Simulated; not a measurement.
# C5H6Se2: results and run times by method

C5H6Se2 (SMILES CC=C1[Se]C=C[Se]1) has 13 atoms, and is taken here as neutral and with spin multiplicity 1. A run at the r²SCAN-D4/def2-SVP level (164 basis functions) took 3.0 s, on 4 threads of an Arm Neoverse V1.

Neighbour distances: C–Se 1.88 to 1.93 Å, C–C 1.33 to 1.49 Å, C–H 1.08 to 1.09 Å. Single points, computed with an electronic-structure code. Each one ran with 4 threads of an Arm Neoverse V1.
- r²SCAN-D4 (def2-SVP, 164 functions; no search from other starts): 3.0 s; energy −4996.35442 hartree
- HF (STO-3G, 67 functions): 0.44 s; energy −4937.59475 hartree

No cost ratio is given, since the runs differ in settings.

The r²SCAN-D4/def2-SVP run was launched with `dft run input.yaml --threads 4 --pin off --max-ram 7830MiB --events-out events.jsonl --progress --plain --runs-dir runs`.

Times are wall-clock times, each measured once on a host shared with other jobs, which makes it rough. The times of the program are those of a development build of December 2026. Unless noted, its times include a search for a lower state from other starts. Results belong to these settings; their convergence is not shown here.
